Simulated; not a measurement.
# How long does r²SCAN take for Ge2SbP3?

The system is a crystal of composition Ge2SbP3. A relaxation of cell and atoms at the r²SCAN+rVV10 level (6 atoms, 8×8×8 k mesh) needed 5.9 min, on 2 threads of an Intel Xeon Platinum 8488C (Sapphire Rapids). Every run below took under ten minutes.

Starting cell: 6 atoms, space group Imm2, edges of 6.591 Å, angles of 147.4°, 71.4° and 118.5°, 22.24 Å³ per atom. Relaxation of cell and atoms, computed with an electronic-structure code. Settings: plane waves to 500 eV with PAW; an 8×8×8 k mesh; no spin polarisation. r²SCAN+rVV10 took 5.9 min on 2 threads of an Intel Xeon Platinum 8488C (Sapphire Rapids). Result: relaxed volume 22.56 Å³/atom, no gap.

Starting cell: 6 atoms, space group Imm2, edges of 7.194 Å, angles of 146.1°, 60.4° and 131.6°, 25.64 Å³ per atom. Relaxation of cell and atoms, computed with an electronic-structure code. Further output: fields on a grid. Settings: plane waves to 420 eV with PAW; a 6×6×6 k mesh; no spin polarisation. PBEsol took 3.1 min on 2 threads of an Intel Xeon Platinum 8488C (Sapphire Rapids). Result: relaxed volume 22.24 Å³/atom, no gap.

The r²SCAN+rVV10 run was launched with `dft run input.yaml --threads 2 --pin off --max-ram 2211MiB --backend cpu --events-out ev --progress --plain --runs-dir out`.

Each time is the wall time of a single run on a shared host, where other jobs can slow it. The times of the program are those of a development build of December 2026. Results belong to these settings; their convergence is not shown here.
